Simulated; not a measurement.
# CH3GeInO: results and run times by method

CH3GeInO has 7 atoms, and is taken here as neutral and with spin multiplicity 1. A run at the r²SCAN-D4/def2-SVP level (101 basis functions) needed 2.2 s, on 2 threads of an Arm Neoverse V1. Every run below took under ten seconds.

Neighbour distances include: In–Ge 2.90 Å, Ge–O 1.79 Å, Ge–C 1.95 Å, C–O 1.43 Å. Single points, run with an electronic-structure code. Each run used 2 threads of an Arm Neoverse V1.

| Method | Basis | Energy (hartree) | Wall time | Notes |
| --- | --- | --- | --- | --- |
| r²SCAN-D4 | def2-SVP (101 functions) | −2381.86863 | 2.2 s | no search from other starts; core potential |
| HF | STO-3G (58 functions) | −7847.50394 | 0.60 s |  |

No ratio is drawn from the two times, since the runs differ in settings.

The r²SCAN-D4/def2-SVP run was launched with `dft run input.yaml --threads 2 --pin off --max-ram 4350MiB --events-out events.jsonl --progress --plain --runs-dir runs`.

Each time is the wall time of a single run on a host shared with other jobs, which makes it rough. The program was a development build of December 2026, and later builds may differ in speed. Unless noted, its times include a search for a lower state from other starts. Results belong to these settings; their convergence is not shown here.
